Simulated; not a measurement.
# The cost of calculations on C2H6SSe

C2H6SSe (SMILES C[Se]CS) has 10 atoms, and is taken here as neutral and with spin multiplicity 1. A run at the CCSD(T)/def2-TZVPP level (236 basis functions) finished in 79 s, on 4 threads of an Intel Xeon Platinum 8375C (Ice Lake). Every run below took under five minutes.

Neighbour distances: C–Se 1.94 to 1.95 Å, C–S 1.80 Å, S–H 1.34 Å, C–H 1.09 Å. Single points, computed with an electronic-structure code. Each one ran with 4 threads of an Intel Xeon Platinum 8375C (Ice Lake).

| Method | Basis | Energy (hartree) | Correlation energy (hartree) | HOMO–LUMO gap (eV) | Dipole (D) | Wall time | Notes |
| --- | --- | --- | --- | --- | --- | --- | --- |
| LDA | def2-TZVPP (236 functions) | −2874.05123 | – | 3.95 | – | 1.1 s |  |
| BLYP-D4 | def2-TZVPP (236 functions) | −2879.60798 | – | 3.93 | – | 1.6 s |  |
| B97M-V | def2-TZVPP (236 functions) | −2879.06749 | – | 4.54 | – | 5.5 s |  |
| r²SCAN-D4 | def2-TZVPP (236 functions) | −2879.51844 | – | 4.46 | 0.52 | 3.3 s | also forces |
| HSE06-D4 | def2-TZVPP (236 functions) | −2879.08209 | – | 5.26 | – | 2.6 s |  |
| LC-ωPBE | def2-TZVPP (236 functions) | −2879.11492 | – | 10.96 | – | 2.1 s |  |
| PBE0-D4 | def2-TZVPP (236 functions) | −2879.09197 | – | 6.04 | – | 2.4 s |  |
| B2PLYP | def2-TZVPP (236 functions) | −2879.02145 | – | – | – | 4.0 s | 16 frozen orbitals |
| MP2 | def2-QZVPP (453 functions) | −2877.84952 | −1.15113 | – | – | 16 s | 16 frozen orbitals |
| RPA@PBE | def2-TZVPP (236 functions) | −2877.90560 | −1.32178 | – | – | 3.6 s | 16 frozen orbitals |
| CCSD(T) | def2-TZVPP (236 functions) | −2877.52427 | −0.88843 | – | – | 79 s | 16 frozen orbitals |

On like hardware and at like settings, B2PLYP/def2-TZVPP took about 3.8 times as long as LDA/def2-TZVPP, RPA@PBE/def2-TZVPP about 3.4 times and CCSD(T)/def2-TZVPP about 75 times. No ratio to LDA/def2-TZVPP is drawn for r²SCAN-D4/def2-TZVPP or MP2/def2-QZVPP, since the runs differ in settings.

The CCSD(T)/def2-TZVPP run was launched with `dft run in.yaml --threads 4 --pin off --events-out ev --progress --plain --max-ram 10444MiB`.

Each time is the wall time of a single run on a host shared with other jobs, which makes it rough. The times of the program are those of a development build of December 2026. Unless noted, its times include a search for a lower state from other starts. The results hold for the settings shown, and need not be converged.
